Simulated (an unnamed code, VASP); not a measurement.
# How long does PBE0 take for Ga16As16H?

The system is a supercell of composition Ga16As16H with a charge of −1 per cell. A run at the PBE0 level (33 atoms, 1×1×1 k mesh) finished in 8.5 min in VASP, with 1 MPI rank on an Intel Xeon.

Cell: 33 atoms, edges of 9.812 Å, angles of 109.5°, 22.04 Å³ per atom. Single points with forces, run with the unnamed code. Settings: no spin polarisation. Each one ran with one NVIDIA H100 GPU and 2 threads of an AMD EPYC 7R13 (Zen 3).

| Method | Basis | k mesh | Gap (eV) | Largest force (eV/Å) |
| --- | --- | --- | --- | --- |
| LDA | PAW (an earlier set), 420 eV | 1×1×1 shifted | 1.59 | 0.203 |
| PBE | PAW (an earlier set), 420 eV | 2×2×2 shifted | 1.72 | 0.088 |
| r²SCAN | PAW (an earlier set), 500 eV | 1×1×1 shifted | 2.11 | 0.273 |

No ratio to PBE is drawn for r²SCAN, since the runs differ in settings.

Cell: 33 atoms, edges of 9.812 Å, angles of 109.5°, 22.04 Å³ per atom. Its atoms' positions may differ from those above. Single points with forces and stress, computed with VASP 6.6.1. Settings: plane waves to 400 eV with PAW (As, Ga_d, H); a 1×1×1 k mesh; no spin polarisation. Each one ran with 1 MPI rank on an Intel Xeon.

| Method | Largest force (eV/Å) | Wall time | Notes |
| --- | --- | --- | --- |
| PBE | 0.020 | 2.5 min |  |
| PBE0 | 0.236 | 8.5 min | PRECFOCK = Fast |

At the same numerical settings on the same kind of machine, PBE0 took about 3.3 times as long as PBE. The time of PBE0 includes a first step with PBE, which took 2.0 min.

Each step of the PBE0 run was launched with `mpirun -np 1 vasp_gam > vasp.out`.

Each time is the wall time of a single run on a shared host, where other jobs can slow it. The unnamed code was a development build of December 2026. Gaps lie between the cell's highest filled and lowest empty level on the k mesh. The 1×1×1 mesh is coarse, and a denser one would cost more. Results belong to these settings; their convergence is not shown here.
